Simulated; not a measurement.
What r²SCAN and CCSD(T) cost for C4H3F2NO2

C4H3F2NO2 (SMILES N#CC1(F)OCC(F)O1) has 12 atoms, and is taken here as neutral and with spin multiplicity 1. A run at the CCSD(T)/def2-SVP level (141 basis functions) needed 47 s, on 4 threads of an Arm Neoverse V1. Every run below took under a minute.

Neighbour distances include: C–F 1.36 Å, C–O 1.36 to 1.42 Å, C–N 1.15 Å, C–C 1.48 to 1.52 Å. Single points, run with an electronic-structure code. Each one ran with 4 threads of an Arm Neoverse V1.

Method   Basis                       Energy (hartree)  Correlation energy (hartree)  Wall time  Notes
MP2      def2-TZVPP (321 functions)  −558.24177        −1.76531                      9.6 s      9 frozen orbitals
CCSD(T)  def2-SVP (141 functions)    −557.27371        −1.46832                      47 s       9 frozen orbitals

No cost ratio is given, since the runs differ in settings.

Another geometry was used too. Neighbour distances include: C–F 1.37 to 1.40 Å, C–O 1.36 to 1.42 Å, C–N 1.14 Å, C–C 1.47 to 1.54 Å. Single point, computed with an electronic-structure code. Settings: def2-SVP (141 functions); no search from other starts. r²SCAN-D4 took 2.1 s on 4 threads of an Arm Neoverse V1. Result: energy −558.37730 hartree.

The CCSD(T)/def2-SVP run was launched with:
    dft run input.yaml --threads 4 --pin off --max-ram 7830MiB --events-out events.jsonl --progress --plain --runs-dir runs

Times are wall-clock times, each measured once on a host shared with other jobs, which makes it rough. The program was a development build of December 2026, and later builds may differ in speed. Unless noted, its times include a search for a lower state from other starts. Results belong to these settings; their convergence is not shown here.
